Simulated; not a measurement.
# CH5AsTe at 11 levels of theory: results, times and hardware

CH5AsTe (SMILES [AsH2]C[TeH]) has 8 atoms, and is taken here as neutral and with spin multiplicity 1. A run at the CCSD(T)/def2-TZVPP level (199 basis functions) needed 88 s, on 4 threads of an Arm Neoverse V2. Every run below took under five minutes.

Neighbour distances include: C–Te 2.14 Å, C–As 1.98 Å, Te–H 1.66 Å, As–H 1.53 Å. Single points, computed with an electronic-structure code. Settings: core potential. Hardware for each run: 4 threads of an Arm Neoverse V2.

| Method | Basis | Energy (hartree) | Correlation energy (hartree) | HOMO–LUMO gap (eV) | Dipole (D) | Wall time | Notes |
| --- | --- | --- | --- | --- | --- | --- | --- |
| BLYP-D4 | def2-TZVPP (199 functions) | −2544.98574 | – | 3.39 | – | 1.4 s |  |
| revPBE-D4 | def2-TZVPP (199 functions) | −2544.88029 | – | 3.49 | – | 1.4 s |  |
| B97M-V | def2-TZVPP (199 functions) | −2544.58382 | – | 3.85 | – | 7.0 s |  |
| r²SCAN-D4 | def2-TZVPP (199 functions) | −2545.07515 | – | 3.90 | 1.21 | 3.7 s | also forces |
| HSE06-D4 | def2-TZVPP (199 functions) | −2544.69471 | – | 4.54 | – | 2.4 s |  |
| PBE0-D4 | def2-TZVPP (199 functions) | −2544.69793 | – | 5.30 | – | 2.1 s |  |
| r²SCANh-D4 | def2-TZVPP (199 functions) | −2545.05663 | – | 4.57 | – | 3.5 s |  |
| PBE-QIDH | def2-TZVPP (199 functions) | −2544.20191 | – | – | – | 4.2 s | 14 frozen orbitals |
| MP2 | def2-QZVPP (378 functions) | −2543.39627 | −1.37821 | – | – | 12 s | 14 frozen orbitals |
| RPA@PBE | def2-TZVPP (199 functions) | −2543.26852 | −1.34755 | – | – | 3.1 s | 14 frozen orbitals |
| CCSD(T) | def2-TZVPP (199 functions) | −2542.92439 | −0.95569 | – | – | 88 s | 14 frozen orbitals |

At the same numerical settings on the same kind of machine, PBE-QIDH/def2-TZVPP took about 3.0 times as long as BLYP-D4/def2-TZVPP, RPA@PBE/def2-TZVPP about 2.2 times and CCSD(T)/def2-TZVPP about 63 times. No ratio to BLYP-D4/def2-TZVPP is drawn for r²SCAN-D4/def2-TZVPP or MP2/def2-QZVPP, since the runs differ in settings.

The CCSD(T)/def2-TZVPP run was launched with `dft run in.yaml --threads 4 --pin off --events-out ev --progress --plain --max-ram 10444MiB`.

Times are wall-clock times, each measured once on a host shared with other jobs, which makes it rough. The program was a development build of December 2026, and later builds may differ in speed. Unless noted, its times include a search for a lower state from other starts. Results belong to these settings; their convergence is not shown here.
